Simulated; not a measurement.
# The cost of calculations on C3H9Cl3InN

C3H9Cl3InN has 17 atoms, and is taken here as neutral and with spin multiplicity 1. A run at the CCSD(T)/def2-TZVPP level finished in 28 s, on one NVIDIA H100 GPU and 4 threads of an AMD EPYC 7R13 (Zen 3). Every run below took under a minute.

Neighbour distances: In–Cl 2.36 Å, In–N 2.29 Å, C–N 1.47 Å, C–H 1.10 Å. Single points, computed with an electronic-structure code. Settings: def2-TZVPP; core potential.

| Method | Energy (hartree) | Dipole (D) | Wall time | Hardware | Notes |
| --- | --- | --- | --- | --- | --- |
| LDA | −1739.16005 | 6.00 | 3.8 s | 8 threads, Arm Neoverse V1 | also forces |
| PBE-D4 | −1744.73201 | 5.98 | 5.7 s | 8 threads, Arm Neoverse V1 | also forces |
| B97M-V | −1745.16408 | 5.95 | 22 s | 8 threads, Arm Neoverse V1 | also forces |
| r²SCAN-D4 | −1745.40312 | 6.12 | 11 s | 8 threads, Arm Neoverse V1 | also forces |
| B3LYP-D4 | −1745.66493 | 6.08 | 15 s | 8 threads, Arm Neoverse V1 | also forces |
| PBE0-D4 | −1744.87051 | 6.10 | 11 s | 8 threads, Arm Neoverse V1 | also forces |
| ωB97M-V | −1745.31371 | 6.06 | 29 s | 8 threads, Arm Neoverse V1 | also forces |
| PBE-QIDH | −1744.38654 | – | 19 s | 8 threads, Arm Neoverse V1 |  |
| MP2 | −1742.90395 | – | 13 s | 8 threads, Arm Neoverse V1 |  |
| CCSD(T) | −1743.04866 | – | 28 s | 1 × NVIDIA H100 + 4 threads, AMD EPYC 7R13 (Zen 3) |  |

On like hardware and at like settings, r²SCAN-D4 took about 1.9 times as long as PBE-D4, and ωB97M-V about 5.1 times. No ratio to PBE-D4 is drawn for PBE-QIDH, MP2 or CCSD(T), since the runs differ in hardware or settings.

The MP2 run was launched with `dft run input.yaml --threads 8 --pin off --max-ram 18432MiB --backend cpu --events-out ev --progress --plain --runs-dir out`.

Each time is the wall time of a single run on a host shared with other jobs, which makes it rough. Other jobs may have used the GPU too. The program was a development build of December 2026, and later builds may differ in speed. Unless noted, its times include a search for a lower state from other starts. Results belong to these settings; their convergence is not shown here.
